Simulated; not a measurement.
# Timings for HgI2: PBE, G₀W₀@PBE and more

The system is a crystal of composition HgI2. A run at the G₀W₀@PBE level (3 atoms, 4×4×4 k mesh) finished in 14 min, on 2 threads of an Intel Xeon at 2.5 GHz (Skylake/Cascade Lake).

Cell: 3 atoms, space group R-3m, edges of 7.295 Å, angles of 34.2°, 36.37 Å³ per atom. Single points, run with an electronic-structure code. Settings: no spin polarisation.

| Method | Basis | k mesh | Gap (eV) | Pressure (GPa) | Largest force (eV/Å) | Wall time | Hardware | Notes |
| --- | --- | --- | --- | --- | --- | --- | --- | --- |
| PBE | PAW, 420 eV | 8×8×8 | 0.95 | 1.8 | 0.086 | 19 s | 2 threads, Intel Xeon at 2.5 GHz (Skylake/Cascade Lake) | also forces, stress and bands on a path |
| r²SCAN | PAW, 500 eV | 8×8×8 | 1.20 | 0.9 | 0.002 | 44 s | 2 threads, Intel Xeon at 2.5 GHz (Skylake/Cascade Lake) | also forces, stress, bands on a path and fields on a grid |
| HSE06 | PAW, 420 eV | 4×4×4 | 1.74 | 0.7 | 0.131 | 42 s | 4 threads, Arm Neoverse N1 | also forces and stress |
| G₀W₀@PBE | PAW, 420 eV | 4×4×4 | 1.71 | – | – | 14 min | 2 threads, Intel Xeon at 2.5 GHz (Skylake/Cascade Lake) | 325 empty bands; screening to 120 eV; contour deformation |

No ratio to PBE is drawn for r²SCAN, HSE06 or G₀W₀@PBE, since the runs differ in hardware or settings. The 1.71 eV of G₀W₀@PBE is a quasiparticle gap; its starting point has 0.94 eV.

Starting cell: 3 atoms, space group R-3m, edges of 7.215 Å, angles of 34.6°, 36.07 Å³ per atom. Relaxation of cell and atoms, computed with an electronic-structure code. Further output: fields on a grid. Settings: plane waves to 500 eV with PAW; a 6×6×6 k mesh; no spin polarisation. r²SCAN+rVV10 took 2.9 min on 2 threads of an Intel Xeon at 2.5 GHz (Skylake/Cascade Lake). Result: relaxed volume 36.37 Å³/atom, gap 1.17 eV.

The G₀W₀@PBE run was launched with `dft run input.yaml --threads 2 --pin off --max-ram 2211MiB --backend cpu --events-out ev --progress --plain --runs-dir out`.

Times are wall-clock times, each measured once on a shared host, where other jobs can slow it. The program was a development build of December 2026, and later builds may differ in speed. Gaps are read on the k mesh, which can miss the band edges. Results belong to these settings; their convergence is not shown here.
